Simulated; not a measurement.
# What HF and r²SCAN cost for GaGeNH

GaGeNH has 4 atoms, and is taken here with a charge of −1 and with spin multiplicity 3, which need not be its ground state. A run at the r²SCAN-D4/def2-SVPD level (104 basis functions) took 3.6 s, on 2 threads of an Arm Neoverse V1. Every run below took under ten seconds.

Neighbour distances: Ge–N 1.79 Å, Ga–N 1.76 Å. No bond of normal length joins GaGeN and H, which come within 2.00 Å. Single points, computed with an electronic-structure code. Settings: unrestricted. Each one ran with 2 threads of an Arm Neoverse V1.

| Method | Basis | Energy (hartree) | Wall time | Notes |
| --- | --- | --- | --- | --- |
| r²SCAN-D4 | def2-SVPD (104 functions) | −4056.58450 | 3.6 s | no search from other starts |
| HF | STO-3G (42 functions) | −4006.91052 | 8.7 s |  |

No cost ratio is given, since the runs differ in settings. ⟨S²⟩ of the unrestricted determinant reaches 3.43, against 2.00 for a pure spin state.

The r²SCAN-D4/def2-SVPD run was launched with `dft run input.yaml --threads 2 --pin off --max-ram 4350MiB --events-out events.jsonl --progress --plain --runs-dir runs`.

Times are wall-clock times, each measured once on a host shared with other jobs, which makes it rough. The program was a development build of December 2026, and later builds may differ in speed. Unless noted, its times include a search for a lower state from other starts. The results hold for the settings shown, and need not be converged.
